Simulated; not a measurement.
# C4H3O2: results and run times by method

C4H3O2 (SMILES [O]c1ccco1) has 9 atoms, and is taken here as neutral and with spin multiplicity 2. A run at the PBE0-D4/def2-SVP level (99 basis functions) finished in 3.0 s, on 4 threads of an Arm Neoverse N1. Every run below took under a minute.

Neighbour distances: C–O 1.20 to 1.42 Å, C–C 1.38 to 1.44 Å, C–H 1.08 Å. Single points, run with an electronic-structure code. Settings: unrestricted. Hardware for each run: 4 threads of an Arm Neoverse N1.

| Method | Basis | Energy (hartree) | Wall time | Notes |
| --- | --- | --- | --- | --- |
| LDA | def2-TZVPP | −302.29045 | 2.7 s |  |
| PBE-D4 | def2-TZVPP | −304.42226 | 4.9 s |  |
| r²SCAN-D4 | def2-TZVPP | −304.60480 | 11 s |  |
| B3LYP-D4 | def2-TZVPP | −304.77156 | 7.2 s |  |
| PBE0-D4 | def2-SVP (99 functions) | −304.07997 | 3.0 s |  |
| ωB97M-V | def2-TZVPP | −304.66137 | 22 s |  |
| B2PLYP | def2-TZVPP | −304.52669 | 12 s | 6 frozen orbitals |

No ratio to PBE-D4/def2-TZVPP is drawn for the higher levels, because of different settings or searches for a lower state.

The PBE0-D4/def2-SVP run was launched with `dft run input.yaml --threads 4 --pin off --max-ram 10240MiB --backend cpu --events-out ev --progress --plain --runs-dir out`.

Each time is the wall time of a single run on a shared host, where other jobs can slow it. The times of the program are those of a development build of December 2026. Unless noted, its times include a search for a lower state from other starts. Results belong to these settings; their convergence is not shown here.
